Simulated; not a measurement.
# CH5SiSn: results and run times by method

CH5SiSn has 8 atoms, and is taken here as neutral and with spin multiplicity 2. A run at the r²SCAN-D4/def2-SVP level (83 basis functions) needed 1.9 s, on 2 threads of an Intel Xeon 6975P-C (Granite Rapids).

Neighbour distances: Sn–Si 2.57 Å, Si–C 1.72 Å, Sn–H 1.86 to 1.87 Å, C–H 1.07 Å. No bond of normal length joins CH3SiSn, H and H, which come within 0.78 Å. Single points, run with an electronic-structure code. Settings: unrestricted. Each one ran with 2 threads of an Intel Xeon 6975P-C (Granite Rapids).

| Method | Basis | Energy (hartree) | Wall time | Notes |
| --- | --- | --- | --- | --- |
| r²SCAN-D4 | def2-SVP (83 functions) | −544.59775 | 1.9 s | no search from other starts; core potential |
| HF | STO-3G (46 functions) | −6288.92167 | 2.5 s |  |

No ratio is drawn from the two times, since the runs differ in settings. ⟨S²⟩ of the unrestricted determinant reaches 1.44, against 0.75 for a pure spin state.

The r²SCAN-D4/def2-SVP run was launched with `dft run input.yaml --threads 2 --pin off --max-ram 4350MiB --events-out events.jsonl --progress --plain --runs-dir runs`.

Each time is the wall time of a single run on a shared host, where other jobs can slow it. The times of the program are those of a development build of December 2026. Unless noted, its times include a search for a lower state from other starts. The results hold for the settings shown, and need not be converged.
